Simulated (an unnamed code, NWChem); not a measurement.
# AlSiH5SOF2 at 2 levels of theory: results, times and hardware

AlSiH5SOF2 has 11 atoms, and is taken here as neutral and with spin multiplicity 1. A geometry optimisation at the PBE0-D4/def2-SVP level (121 basis functions) needed 65 s in the unnamed code, on 4 threads of an Arm Neoverse V2.

Neighbour distances at the start include: Al–S 2.24 Å, Al–F 1.65 to 1.66 Å, Si–O 1.68 Å, S–H 1.36 Å. No bond of normal length joins AlHSF2 and SiH4O, which come within 2.60 Å. Geometry optimisation, run with the unnamed code. Settings: def2-SVP (121 functions). PBE0-D4 took 65 s on 4 threads of an Arm Neoverse V2. Result: energy −1207.14246 hartree, dipole 4.80 D.

Another geometry was used too. Neighbour distances include: Al–S 2.15 Å, Al–F 1.64 Å, Si–O 1.65 Å, S–H 1.35 Å. No bond of normal length joins AlHSF2 and SiH4O, which come within 3.56 Å. Single point, computed with NWChem 7.3.0. Settings: STO-3G, BLYP-D3(0). Result: energy −1193.27141 hartree.

The PBE0-D4/def2-SVP run was launched with `dft run input.yaml --threads 4 --pin off --max-ram 5120MiB --backend cpu --events-out ev --progress --plain --runs-dir out`.

Times are wall-clock times, each measured once on a shared host, where other jobs can slow it. The unnamed code was a development build of December 2026, and later builds may differ in speed. Unless noted, its times include a search for a lower state from other starts. The results hold for the settings shown, and need not be converged.
